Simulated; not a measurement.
# The cost of calculations on C3H12GaNO

C3H12GaNO (SMILES CCO[CH2][GaH2-][NH3+]) has 18 atoms, and is taken here as neutral and with spin multiplicity 1. A run at the CCSD(T)/def2-SVP level (162 basis functions) took 75 s, on 4 threads of an Arm Neoverse V1. Every run below took under five minutes.

Neighbour distances include: Ga–N 2.14 Å, Ga–C 2.04 Å, C–O 1.42 to 1.44 Å, C–C 1.53 Å. Single points, run with an electronic-structure code. Each run used 4 threads of an Arm Neoverse V1.
- MP2 (def2-TZVPP, 371 functions; 14 frozen orbitals): 14 s; energy −2174.48396 hartree, correlation energy −1.24494 hartree
- CCSD(T) (def2-SVP, 162 functions; 14 frozen orbitals): 75 s; energy −2173.82882 hartree, correlation energy −1.12254 hartree

No cost ratio is given, since the runs differ in settings.

Another geometry was used too. Neighbour distances include: Ga–N 2.14 Å, Ga–C 2.02 Å, C–O 1.41 to 1.44 Å, C–C 1.53 Å. Single point, computed with an electronic-structure code. Settings: def2-SVP (162 functions); no search from other starts. r²SCAN-D4 took 2.5 s on 4 threads of an Arm Neoverse V1. Result: energy −2175.76634 hartree.

The CCSD(T)/def2-SVP run was launched with `dft run input.yaml --threads 4 --pin off --max-ram 7830MiB --events-out events.jsonl --progress --plain --runs-dir runs`.

Times are wall-clock times, each measured once on a shared host, where other jobs can slow it. The times of the program are those of a development build of December 2026. Unless noted, its times include a search for a lower state from other starts. The results hold for the settings shown, and need not be converged.
